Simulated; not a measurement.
The cost of calculations on CH5BGaNS

CH5BGaNS (SMILES [GaH2][NH]B1CS1) has 10 atoms, and is taken here as neutral and with spin multiplicity 1. A run at the CCSD(T)/def2-TZVPP level (253 basis functions) needed 6.5 s, on one NVIDIA H100 GPU and 2 threads of an AMD EPYC 7R13 (Zen 3). Every run below took under a minute.

Neighbour distances include: Ga–N 1.85 Å, C–S 1.87 Å, B–S 1.77 Å, B–N 1.39 Å. Single points, run with an electronic-structure code.

Method      Basis                       Energy (hartree)  Correlation energy (hartree)  HOMO–LUMO gap (eV)  Dipole (D)  Wall time  Hardware                                            Notes
BLYP-D4     def2-TZVPP (253 functions)  −2443.90581       –                             3.24                –           3.2 s      2 threads, AMD EPYC 7R13 (Zen 3)
revPBE-D4   def2-TZVPP (253 functions)  −2443.64919       –                             3.41                –           3.3 s      2 threads, AMD EPYC 7R13 (Zen 3)
B97M-V      def2-TZVPP (253 functions)  −2443.41355       –                             3.71                –           13 s       2 threads, AMD EPYC 7R13 (Zen 3)
r²SCAN-D4   def2-TZVPP (253 functions)  −2443.76691       –                             3.85                2.45        7.5 s      2 threads, AMD EPYC 7R13 (Zen 3)                    also forces
HSE06-D4    def2-TZVPP (253 functions)  −2443.32462       –                             4.50                –           6.0 s      2 threads, AMD EPYC 7R13 (Zen 3)
PBE0-D4     def2-TZVPP (253 functions)  −2443.34007       –                             5.26                –           5.5 s      2 threads, AMD EPYC 7R13 (Zen 3)
r²SCAN0-D4  def2-TZVPP (253 functions)  −2443.72353       –                             5.59                –           9.0 s      2 threads, AMD EPYC 7R13 (Zen 3)
PBE-QIDH    def2-TZVPP (253 functions)  −2442.89157       –                             –                   –           11 s       2 threads, AMD EPYC 7R13 (Zen 3)                    17 frozen orbitals
MP2         def2-QZVPP (480 functions)  −2442.02541       −1.16774                      –                   –           6.5 s      1 × NVIDIA H100 + 2 threads, AMD EPYC 7R13 (Zen 3)  17 frozen orbitals
RPA@PBE     def2-TZVPP (253 functions)  −2442.14542       −1.41807                      –                   –           9.5 s      2 threads, AMD EPYC 7R13 (Zen 3)                    17 frozen orbitals
CCSD(T)     def2-TZVPP (253 functions)  −2441.74804       −0.94747                      –                   –           6.5 s      1 × NVIDIA H100 + 2 threads, AMD EPYC 7R13 (Zen 3)  17 frozen orbitals

At the same numerical settings on the same kind of machine, PBE0-D4/def2-TZVPP took about 1.7 times as long as BLYP-D4/def2-TZVPP, PBE-QIDH/def2-TZVPP about 3.3 times and RPA@PBE/def2-TZVPP about 3.0 times. No ratio to BLYP-D4/def2-TZVPP is drawn for r²SCAN-D4/def2-TZVPP, MP2/def2-QZVPP or CCSD(T)/def2-TZVPP, since the runs differ in hardware or settings.

The CCSD(T)/def2-TZVPP run was launched with:
    dft run in.yaml --threads 2 --pin off --events-out ev --progress --plain --max-ram 32768MiB --backend cuda --devices 0, --max-vram 18GiB

Each time is the wall time of a single run on a host shared with other jobs, which makes it rough. Other jobs may have used the GPU too. The program was a development build of December 2026, and later builds may differ in speed. Unless noted, its times include a search for a lower state from other starts. Results belong to these settings; their convergence is not shown here.
